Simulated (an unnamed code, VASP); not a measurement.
MnCl2 at 3 levels of theory: results, times and hardware

The system is a crystal of composition MnCl2.

Cell: 3 atoms, space group R-3m, edges of 6.437 Å, angles of 33.3°, 23.87 Å³ per atom. Single points with forces, stress and populations, computed with VASP 6.6.1. Settings: spin-polarised.

Method  Basis                    k mesh  Gap (eV)  Pressure (GPa)  Largest force (eV/Å)  Net moment (μB)  Wall time  Hardware                           Notes
PBE     PAW (Cl, Mn_pv), 520 eV  6×6×6   1.69      0.7             0.003                 5.00             7.0 min    1 MPI rank, AMD EPYC 7R43 (Zen 3)  also fields on a grid
r²SCAN  PAW (Cl, Mn_pv), 550 eV  9×9×9   2.87      0.0             0.010                 5.00             43 min     1 MPI rank, AMD EPYC (Zen 5)

No ratio is drawn from the two times, since the runs differ in hardware and settings. The time of r²SCAN includes a first step with PBE, which took 9.0 min.

Another cell: 3 atoms, space group R-3m, edges of 3.529, 3.529 and 6.219 Å, angles of 106.5°, 90° and 120°, 21.12 Å³ per atom. Single point with forces, stress, DOS, Bader charges, populations and fields on a grid, run with the unnamed code. Settings: plane waves to 420 eV with PAW; a 2×2×2 k mesh; spin-polarised; HSE06 on 2 threads of an Arm Neoverse V1. Result: gap 4.00 eV, pressure 10.2 GPa, largest force 0.399 eV/Å, net moment 5.00 μB.

The HSE06 run was launched with:
    dft run input.yaml --threads 2 --pin off --max-ram 5120MiB --backend cpu --events-out ev --progress --plain --runs-dir out

Each time is the wall time of a single run on a host shared with other jobs, which makes it rough. Gaps are read on the k mesh, which can miss the band edges. The 2×2×2 mesh is coarse, and a denser one would cost more. Results belong to these settings; their convergence is not shown here.
